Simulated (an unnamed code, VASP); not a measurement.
W15CoSe32 at 3 levels of theory: results, times and hardware

The system is a slab of composition W15CoSe32. A run at the HSE06 level (48 atoms, 1×1×1 k mesh) took 1.8 min in the unnamed code, on one NVIDIA GB200 GPU and 8 threads of an Arm Neoverse V2.

Cell: 48 atoms, edges of 13.081, 13.081 and 18.000 Å, angles of 90°, 90° and 120°. Single points with forces, populations and analysis of states, computed with the unnamed code. Settings: a 1×1×1 k mesh; spin-polarised. Hardware for each run: one NVIDIA GB200 GPU and 8 threads of an Arm Neoverse V2.

Method  Basis        Gap (eV)  Largest force (eV/Å)  Net moment (μB)  Wall time
r²SCAN  PAW, 500 eV  0.52      0.140                 3.00             14 s
HSE06   PAW, 420 eV  –         0.144                 –                1.8 min

No ratio is drawn from the two times, since the runs differ in settings. At one k point in this cell, the results of HSE06 may be off.

The cell is the same as above. Single points with forces, stress and populations, computed with VASP 6.6.1. Settings: a 1×1×1 k mesh; spin-polarised.

Method  Basis                       Largest force (eV/Å)  Net moment (μB)  Hardware                                              Notes
PBEsol  PAW (Co, Se, W_sv), 520 eV  0.080                 2.74             1 × NVIDIA H100 + 4 MPI ranks, AMD EPYC 7R13 (Zen 3)
r²SCAN  PAW (Co, Se, W_sv), 580 eV  0.164                 2.99             1 MPI rank, AMD EPYC (Zen 5)                          also fields on a grid

The HSE06 run was launched with:
    dft run in.yaml --threads 8 --pin off --max-ram 118750MiB --runs-dir r --events-out ev --progress --plain --backend cuda --devices 0, --max-vram 170GiB

Each time is the wall time of a single run on a shared host, where other jobs can slow it. Other jobs may have used the GPU too. The unnamed code was a development build of December 2026, and later builds may differ in speed. With spin, its times can include a search for a lower state. Gaps lie between the cell's highest filled and lowest empty level on the k mesh. Results belong to these settings; their convergence is not shown here.
